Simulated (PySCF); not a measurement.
# The cost of calculations on C5H6F2

C5H6F2 (SMILES FCC12CC1C2F) has 13 atoms, and is taken here as neutral and with spin multiplicity 1. An NMR calculation at the B3LYP/pcSseg-1 level (149 basis functions) needed 11 s in PySCF, on 1 thread of an Arm Neoverse V2. Every run below took under a minute.

Neighbour distances: C–F 1.37 Å, C–C 1.47 to 1.50 Å, C–H 1.09 to 1.10 Å. NMR calculations, computed with PySCF 2.14.0 (with in-house routines). Settings: pcSseg-1 (149 functions); density fitting. Hardware for each run: 1 thread of an Arm Neoverse V2.
- BLYP: 17 s; mean C shielding 124.3 ppm, mean H shielding 27.89 ppm, HOMO–LUMO gap 7.06 eV
- PBE: 17 s; mean C shielding 129.4 ppm, mean H shielding 27.71 ppm, HOMO–LUMO gap 7.13 eV
- B3LYP: 11 s; mean C shielding 130.0 ppm, mean H shielding 27.96 ppm, HOMO–LUMO gap 8.75 eV
- PBE0: 11 s; mean C shielding 136.0 ppm, mean H shielding 27.84 ppm, HOMO–LUMO gap 9.31 eV
- ωB97X-D: 15 s; mean C shielding 135.9 ppm, mean H shielding 27.97 ppm, HOMO–LUMO gap 13.02 eV

At the same numerical settings on the same kind of machine, PBE0 took about 0.65 times as long as PBE. A ratio under one can come from fewer iterations or a quieter host.

Times are wall-clock times, each measured once on a host shared with other jobs, which makes it rough. The results hold for the settings shown, and need not be converged.
